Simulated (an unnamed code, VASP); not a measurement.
# The cost of calculations on Si32N

The system is a supercell of composition Si32N. A run at the HSE06 level (33 atoms, 1×1×1 shifted k mesh) needed 33 s in the unnamed code, on 8 threads of an Intel Xeon 6975P-C (Granite Rapids).

Cell: 33 atoms, edges of 9.474 Å, angles of 109.5°, 19.84 Å³ per atom. Single points with forces, run with the unnamed code. Settings: spin-polarised; total moment held. Each run used 8 threads of an Intel Xeon 6975P-C (Granite Rapids).

| Method | Basis | k mesh | Gap (eV) | Largest force (eV/Å) | Net moment (μB) | Wall time |
| --- | --- | --- | --- | --- | --- | --- |
| LDA | PAW (an earlier set), 420 eV | 1×1×1 shifted | 0.28 | 0.238 | 1.00 | 3.5 s |
| PBE | PAW (an earlier set), 420 eV | 2×2×2 shifted | 0.21 | 0.189 | 1.00 | 5.8 s |
| r²SCAN | PAW (an earlier set), 500 eV | 1×1×1 shifted | 0.79 | 0.333 | 1.00 | 7.5 s |
| HSE06 | PAW (an earlier set), 420 eV | 1×1×1 shifted | 1.11 | 0.344 | 1.00 | 33 s |

No ratio to PBE is drawn for r²SCAN or HSE06, since the runs differ in settings. From LDA to HSE06 the gap goes from 0.28 to 1.11 eV. At one k point in this cell, the results of HSE06 may be off.

Cell: 33 atoms, edges of 9.474 Å, angles of 109.5°, 19.84 Å³ per atom. Its atoms' positions may differ from those above. Single points with forces, stress and populations, computed with VASP 6.6.1. Settings: plane waves to 520 eV with PAW (N, Si); a 1×1×1 k mesh; spin-polarised; total moment held.

| Method | Pressure (GPa) | Largest force (eV/Å) | Net moment (μB) | Hardware | Notes |
| --- | --- | --- | --- | --- | --- |
| PBE | 1.6 | 0.080 | 1.00 | 1 MPI rank, Intel Xeon |  |
| PBE0 | −0.7 | 0.476 | 1.00 | 1 × NVIDIA H100 + 1 MPI rank, AMD EPYC 7R13 (Zen 3) | PRECFOCK = Fast |

The HSE06 run was launched with `dft run input.yaml --threads 8 --pin off --max-ram 18841MiB --backend cpu --events-out ev --progress --plain --runs-dir out`.

Times are wall-clock times, each measured once on a shared host, where other jobs can slow it. The unnamed code was a development build of December 2026, and later builds may differ in speed. With spin, its times can include a search for a lower state. Gaps lie between the cell's highest filled and lowest empty level on the k mesh. The 1×1×1 mesh is coarse, and a denser one would cost more. Results belong to these settings; their convergence is not shown here.
